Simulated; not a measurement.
# What PBE and full CI cost for LiMgH

LiMgH has 3 atoms, and is taken here with a charge of +1 and with spin multiplicity 2. A run at the full CI/cc-pVTZ level (78 basis functions) took 2.9 s, on 1 thread of an AMD EPYC 7B13 (Zen 3). Every run below took under a minute.

Neighbour distances: Li–Mg 2.79 Å, Mg–H 1.75 Å. Single points, computed with an electronic-structure code.

| Method | Basis | Energy (hartree) | Correlation energy (hartree) | Wall time | Hardware | Notes |
| --- | --- | --- | --- | --- | --- | --- |
| LDA | cc-pVTZ (78 functions) | −206.82889 | – | 0.66 s | 1 thread, AMD EPYC 7B13 (Zen 3) | unrestricted |
| PBE | cc-pVTZ (78 functions) | −207.78173 | – | 1.4 s | 1 thread, AMD EPYC 7B13 (Zen 3) | unrestricted |
| r²SCAN | cc-pVTZ (78 functions) | −207.90207 | – | 3.1 s | 1 thread, AMD EPYC 7B13 (Zen 3) | unrestricted; also forces |
| HF | cc-pVTZ (78 functions) | −207.41318 | – | 0.30 s | 1 thread, AMD EPYC 7B13 (Zen 3) | unrestricted |
| B3LYP | cc-pVTZ (78 functions) | −207.96277 | – | 1.8 s | 1 thread, AMD EPYC 7B13 (Zen 3) | unrestricted |
| PBE0 | cc-pVTZ (78 functions) | −207.80644 | – | 1.5 s | 1 thread, AMD EPYC 7B13 (Zen 3) | unrestricted; also forces |
| ωB97M-V | cc-pVTZ (78 functions) | −207.89863 | – | 6.5 s | 1 thread, AMD EPYC 7B13 (Zen 3) | unrestricted; also forces |
| B2PLYP | cc-pVTZ (78 functions) | −207.80262 | – | 1.8 s | 1 thread, AMD EPYC 7B13 (Zen 3) | 6 frozen orbitals; unrestricted |
| RPA@PBE | cc-pVTZ (78 functions) | −207.50085 | −0.10043 | 2.5 s | 1 thread, AMD EPYC 7B13 (Zen 3) | 6 frozen orbitals; unrestricted |
| MRCISD+Q(13,8) | def2-mTZVP (25 functions) | −207.50987 | – | 1.0 s | 1 thread, AMD EPYC 7B13 (Zen 3) | frozen core; restricted open-shell |
| CCSD(T) | cc-pVTZ (78 functions) | −207.45460 | −0.04140 | 7.0 s | 1 thread, AMD EPYC 7B13 (Zen 3) | 6 frozen orbitals; unrestricted; also forces |
| CCSD(T) | def2-QZVPP (128 functions) | −207.45720 | −0.04205 | 7.5 s | 4 threads, Arm Neoverse V1 | 6 frozen orbitals; unrestricted |
| CCSDT | cc-pVTZ (78 functions) | −207.45481 | −0.04161 | 20 s | 1 thread, AMD EPYC 7B13 (Zen 3) | 6 frozen orbitals; unrestricted |
| full CI | cc-pVTZ (78 functions) | −207.45478 | – | 2.9 s | 1 thread, AMD EPYC 7B13 (Zen 3) | 6 frozen orbitals; restricted open-shell |

No ratio to PBE/cc-pVTZ is drawn for the higher levels, because of different hardware or settings or searches for a lower state. CCSDT/cc-pVTZ lies 0.21 millihartree below CCSD(T)/cc-pVTZ.

The full CI/cc-pVTZ run was launched with `dft run in.yaml --threads 1 --pin off --events-out ev --progress --plain --max-ram 2393MiB`.

Times are wall-clock times, each measured once on a shared host, where other jobs can slow it. The times of the program are those of a development build of December 2026. Unless noted, its times include a search for a lower state from other starts. Results belong to these settings; their convergence is not shown here.
